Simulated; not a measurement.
# Mg3CdSe4 at 2 levels of theory: results, times and hardware

The system is a crystal of composition Mg3CdSe4. A run at the r²SCAN level (16 atoms, 4×4×4 k mesh) took 2.6 min, on 1 thread of an Intel Xeon Platinum 8559C (Emerald Rapids). Every run below took under five minutes.

Cell: 16 atoms, space group Pmn2_1, edges of 8.568, 7.419 and 6.947 Å, angles of 90°, 27.60 Å³ per atom. Single points, computed with an electronic-structure code. Settings: a 4×4×4 k mesh; no spin polarisation. Hardware for each run: 1 thread of an Intel Xeon Platinum 8559C (Emerald Rapids).

| Method | Basis | Gap (eV) | Pressure (GPa) | Largest force (eV/Å) | Wall time | Notes |
| --- | --- | --- | --- | --- | --- | --- |
| PBE | PAW, 420 eV | 2.03 | – | – | 3.0 min | started from an earlier run; also analysis of states |
| r²SCAN | PAW, 500 eV | 2.62 | −1.2 | 0.026 | 2.6 min | also forces and stress |

No cost ratio is given, since the runs differ in settings.

The r²SCAN run was launched with `dft run input.yaml --threads 1 --pin off --max-ram 2560MiB --backend cpu --events-out ev --progress --plain --runs-dir out`.

Each time is the wall time of a single run on a host shared with other jobs, which makes it rough. The program was a development build of December 2026, and later builds may differ in speed. Gaps are read on the k mesh, which can miss the band edges. The results hold for the settings shown, and need not be converged.
